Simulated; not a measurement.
# C4H9NSi at 3 levels of theory: results, times and hardware

C4H9NSi (SMILES C[SiH2]C(C)C#N) has 15 atoms, and is taken here as neutral and with spin multiplicity 1. A run at the CCSD(T)/def2-SVP level (133 basis functions) finished in 22 s, on 2 threads of an Intel Xeon Platinum 8259CL (Cascade Lake). Every run below took under a minute.

Neighbour distances include: Si–C 1.87 to 1.92 Å, C–N 1.16 Å, C–C 1.45 to 1.53 Å, Si–H 1.49 to 1.50 Å. Single points, computed with an electronic-structure code. Each run used 2 threads of an Intel Xeon Platinum 8259CL (Cascade Lake).

| Method | Basis | Energy (hartree) | Correlation energy (hartree) | Wall time | Notes |
| --- | --- | --- | --- | --- | --- |
| MP2 | def2-TZVPP (323 functions) | −501.18212 | −0.99020 | 15 s | 10 frozen orbitals |
| CCSD(T) | def2-SVP (133 functions) | −500.75544 | −0.90387 | 22 s | 10 frozen orbitals |

No ratio is drawn from the two times, since the runs differ in settings.

Another geometry was used too. Neighbour distances include: Si–C 1.90 to 1.93 Å, C–N 1.15 Å, C–C 1.43 to 1.53 Å, Si–H 1.46 to 1.47 Å. Single point, run with an electronic-structure code. Settings: def2-SVP (133 functions); no search from other starts. r²SCAN-D4 took 2.2 s on 2 threads of an Intel Xeon Platinum 8259CL (Cascade Lake). Result: energy −501.67306 hartree, HOMO–LUMO gap 7.52 eV.

The CCSD(T)/def2-SVP run was launched with `dft run input.yaml --threads 2 --pin off --max-ram 5220MiB --events-out events.jsonl --progress --plain --runs-dir runs`.

Each time is the wall time of a single run on a host shared with other jobs, which makes it rough. The times of the program are those of a development build of December 2026. Unless noted, its times include a search for a lower state from other starts. The results hold for the settings shown, and need not be converged.
